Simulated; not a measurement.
C2H4BeGe: results and run times by method

C2H4BeGe has 8 atoms, and is taken here as neutral and with spin multiplicity 1. A run at the r²SCAN-D4/def2-SVP level (89 basis functions) finished in 2.8 s, on 2 threads of an Intel Xeon at 2.5 GHz (Skylake/Cascade Lake). Every run below took under ten seconds.

Neighbour distances include: Ge–C 1.97 Å, Be–Ge 2.65 Å, C–C 1.21 Å, Be–C 1.99 Å. Single points, computed with an electronic-structure code. Each run used 2 threads of an Intel Xeon at 2.5 GHz (Skylake/Cascade Lake).

Method     Basis                    Energy (hartree)  HOMO–LUMO gap (eV)  Wall time  Notes
r²SCAN-D4  def2-SVP (89 functions)  −2169.83718       3.07                2.8 s      no search from other starts
HF         STO-3G (37 functions)    −2143.17755       –                   0.57 s

No ratio is drawn from the two times, since the runs differ in settings.

The r²SCAN-D4/def2-SVP run was launched with:
    dft run input.yaml --threads 2 --pin off --max-ram 4350MiB --events-out events.jsonl --progress --plain --runs-dir runs

Each time is the wall time of a single run on a shared host, where other jobs can slow it. The program was a development build of December 2026, and later builds may differ in speed. Unless noted, its times include a search for a lower state from other starts. The results hold for the settings shown, and need not be converged.
